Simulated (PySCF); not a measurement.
Timings for CH8FGaN2: PBE, B3LYP and more

CH8FGaN2 (SMILES C[NH][GaH-]([NH3+])[F]) has 13 atoms, and is taken here as neutral and with spin multiplicity 1. An NMR calculation at the B3LYP/pcSseg-1 level (149 basis functions) finished in 15 s in PySCF, on 1 thread of an Arm Neoverse V1. Every run below took under a minute.

Neighbour distances include: Ga–F 1.79 Å, Ga–N 1.85 to 2.12 Å, C–N 1.44 Å, Ga–H 1.57 Å. NMR calculations, computed with PySCF 2.14.0 (with in-house routines). Settings: pcSseg-1 (149 functions); density fitting.

Method  Mean C shielding (ppm)  Mean H shielding (ppm)  HOMO–LUMO gap (eV)  Wall time  Hardware
BLYP    138.7                   29.00                   3.94                21 s       1 thread, Arm Neoverse V1
PBE     144.4                   28.86                   4.12                21 s       1 thread, Arm Neoverse V1
B3LYP   144.1                   29.08                   5.75                15 s       1 thread, Arm Neoverse V1
PBE0    150.2                   29.00                   6.38                14 s       1 thread, Arm Neoverse V2

With matching settings and hardware, B3LYP took about 0.72 times as long as BLYP. A ratio under one can come from fewer iterations or a quieter host. No ratio to BLYP is drawn for PBE0, since the runs differ in hardware.

Times are wall-clock times, each measured once on a shared host, where other jobs can slow it. Results belong to these settings; their convergence is not shown here.
